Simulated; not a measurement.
W18AgS36: results and run times by method

The system is a supercell of composition W18AgS36 with a charge of +1 per cell. A run at the HSE06 level (55 atoms, 1×1×1 shifted k mesh) finished in 18 s, on one NVIDIA H100 GPU and 2 threads of an AMD EPYC 7R13 (Zen 3), building on an earlier run. Every run below took under a minute.

Cell: 55 atoms, edges of 9.381, 9.381 and 12.165 Å, angles of 90°, 90° and 120°, 16.86 Å³ per atom. Single points with forces, computed with an electronic-structure code. Settings: a 1×1×1 shifted k mesh; no spin polarisation. Hardware for each run: one NVIDIA H100 GPU and 2 threads of an AMD EPYC 7R13 (Zen 3).

Method  Basis                         Gap (eV)  Largest force (eV/Å)  Wall time  Notes
PBE     PAW (an earlier set), 550 eV  1.68      0.013                 3.7 s
r²SCAN  PAW (an earlier set), 500 eV  1.84      0.332                 4.3 s
HSE06   PAW (an earlier set), 420 eV  –         0.534                 18 s       started from an earlier run; also populations and analysis of states

No ratio to PBE is drawn for r²SCAN or HSE06, since the runs differ in settings. At one k point in this cell, the results of HSE06 may be off.

Each time is the wall time of a single run on a shared host, where other jobs can slow it. Other jobs may have used the GPU too. The times of the program are those of a development build of December 2026. Gaps lie between the cell's highest filled and lowest empty level on the k mesh. The 1×1×1 mesh is coarse, and a denser one would cost more. Results belong to these settings; their convergence is not shown here.
